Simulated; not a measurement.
# Na4Ge2As: results and run times by method

The system is a crystal of composition Na4Ge2As. A run at the r²SCAN level (7 atoms, 8×8×4 k mesh) finished in 2.4 min, on 1 thread of an AMD EPYC 9R45 (Zen 5). Every run below took under five minutes.

Cell: 7 atoms, space group C2/m, edges of 5.221, 5.221 and 9.328 Å, angles of 91.7°, 91.7° and 45.5°, 25.91 Å³ per atom. Single points with forces, stress, bands on a path, DOS, Bader charges, populations and fields on a grid, computed with an electronic-structure code. Settings: an 8×8×4 k mesh; no spin polarisation. Each run used 1 thread of an AMD EPYC 9R45 (Zen 5).

| Method | Basis | Gap (eV) | Pressure (GPa) | Largest force (eV/Å) | Wall time |
| --- | --- | --- | --- | --- | --- |
| PBE | PAW, 420 eV | none | 0.0 | 0.005 | 92 s |
| r²SCAN | PAW, 500 eV | none | −1.0 | 0.286 | 2.4 min |

No cost ratio is given, since the runs differ in settings.

The r²SCAN run was launched with `dft run input.yaml --threads 1 --pin off --max-ram 2560MiB --backend cpu --events-out ev --progress --plain --runs-dir out`.

Each time is the wall time of a single run on a host shared with other jobs, which makes it rough. The times of the program are those of a development build of December 2026. Results belong to these settings; their convergence is not shown here.
